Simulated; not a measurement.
# Timings for C2H5BOS: PBE, CCSD(T) and more

C2H5BOS (SMILES BCC(O)=S) has 10 atoms, and is taken here as neutral and with spin multiplicity 1. A run at the CCSD(T)/def2-TZVPP level (236 basis functions) finished in 1.8 min, on 4 threads of an Arm Neoverse V1.

Neighbour distances include: C–S 1.62 Å, C–O 1.33 Å, C–C 1.50 Å, B–C 1.55 Å. Single points, computed with an electronic-structure code. Each one ran with 4 threads of an Arm Neoverse V1.

| Method | Basis | Energy (hartree) | Correlation energy (hartree) | HOMO–LUMO gap (eV) | Dipole (D) | Wall time | Notes |
| --- | --- | --- | --- | --- | --- | --- | --- |
| PBE-D4 | def2-TZVPP (236 functions) | −577.14549 | – | 2.16 | 3.79 | 2.4 s | also forces |
| r²SCAN-D4 | def2-TZVPP (236 functions) | −577.40838 | – | 2.74 | 4.07 | 4.5 s | also forces |
| PBE0-D4 | def2-TZVPP (236 functions) | −577.18933 | – | 4.31 | – | 2.6 s |  |
| ωB97M-V | def2-TZVPP (236 functions) | −577.43954 | – | 8.43 | 4.13 | 10 s | also forces |
| ωB97X-V | def2-TZVPP (236 functions) | −577.41935 | – | 8.85 | – | 7.0 s |  |
| B2PLYP | def2-TZVPP (236 functions) | −577.26098 | – | – | – | 6.0 s | 9 frozen orbitals |
| MP2 | def2-QZVPP (448 functions) | −576.69104 | −0.89870 | – | – | 21 s | 9 frozen orbitals |
| CCSD(T) | def2-TZVPP (236 functions) | −576.68927 | −0.91651 | – | – | 1.8 min | 9 frozen orbitals |

On like hardware and at like settings, r²SCAN-D4/def2-TZVPP took about 1.9 times as long as PBE-D4/def2-TZVPP, and ωB97M-V/def2-TZVPP about 4.2 times. No ratio to PBE-D4/def2-TZVPP is drawn for the other higher levels, since the runs differ in settings.

The CCSD(T)/def2-TZVPP run was launched with `dft run in.yaml --threads 4 --pin off --events-out ev --progress --plain --max-ram 10444MiB`.

Times are wall-clock times, each measured once on a shared host, where other jobs can slow it. The program was a development build of December 2026, and later builds may differ in speed. Unless noted, its times include a search for a lower state from other starts. Results belong to these settings; their convergence is not shown here.
